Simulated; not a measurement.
# GaSiN2H: results and run times by method

GaSiN2H has 5 atoms, and is taken here as neutral and with spin multiplicity 1. A run at the CCSD(T)/def2-TZVP level (153 basis functions) finished in 23 s, on 1 thread of an Intel Xeon 6975P-C (Granite Rapids). Every run below took under a minute.

Neighbour distances: Ga–N 1.91 Å, Si–N 1.61 Å, N–N 1.39 Å, N–H 1.02 Å. Single points, computed with an electronic-structure code. Hardware for each run: 1 thread of an Intel Xeon 6975P-C (Granite Rapids).
- r²SCAN-D4 (def2-SVP, 83 functions; no search from other starts): 1.2 s; energy −2323.87618 hartree, HOMO–LUMO gap 1.75 eV
- HF (STO-3G, 38 functions): 0.44 s; energy −2294.41022 hartree

No ratio is drawn from the two times, since the runs differ in settings.

Another geometry was used too. Neighbour distances: Ga–N 1.94 Å, Si–N 1.58 Å, N–N 1.33 Å, N–H 1.02 Å. Single point, computed with an electronic-structure code. Settings: def2-TZVP (153 functions). CCSD(T) (16 frozen orbitals) took 23 s on 1 thread of an Intel Xeon 6975P-C (Granite Rapids). Result: energy −2322.41327 hartree, correlation energy −0.75620 hartree.

The CCSD(T)/def2-TZVP run was launched with `dft run input.yaml --threads 1 --pin off --max-ram 2610MiB --events-out events.jsonl --progress --plain --runs-dir runs`.

Times are wall-clock times, each measured once on a host shared with other jobs, which makes it rough. The program was a development build of December 2026, and later builds may differ in speed. Unless noted, its times include a search for a lower state from other starts. Results belong to these settings; their convergence is not shown here.
